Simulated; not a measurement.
# Si22H28: results and run times by method

Si22H28 has 50 atoms, and is taken here as neutral and with spin multiplicity 3, which need not be its ground state. A run at the PBE0-D4/def2-SVP level (536 basis functions) took 46 s, on one NVIDIA H100 GPU and 2 threads of an AMD EPYC 7R13 (Zen 3). Every run below took under a minute.

Neighbour distances: Si–Si 2.35 to 2.36 Å, Si–H 1.51 Å. Single points, computed with an electronic-structure code. Settings: def2-SVP (536 functions); unrestricted; no search from other starts; density fitting. Each run used one NVIDIA H100 GPU and 2 threads of an AMD EPYC 7R13 (Zen 3).

| Method | Energy (hartree) | Wall time | Notes |
| --- | --- | --- | --- |
| PBE-D4 | −6380.66997 | 41 s | started from an earlier run |
| PBE0-D4 | −6381.29799 | 46 s |  |

No ratio is drawn from the two times, since the runs differ in settings.

The PBE0-D4 run was launched with `dft run in.yaml --threads 2 --pin off --events-out ev --progress --plain --max-ram 32768MiB --backend cuda --devices 0, --max-vram 18GiB`.

Each time is the wall time of a single run on a host shared with other jobs, which makes it rough. Other jobs may have used the GPU too. The program was a development build of December 2026, and later builds may differ in speed. Results belong to these settings; their convergence is not shown here.
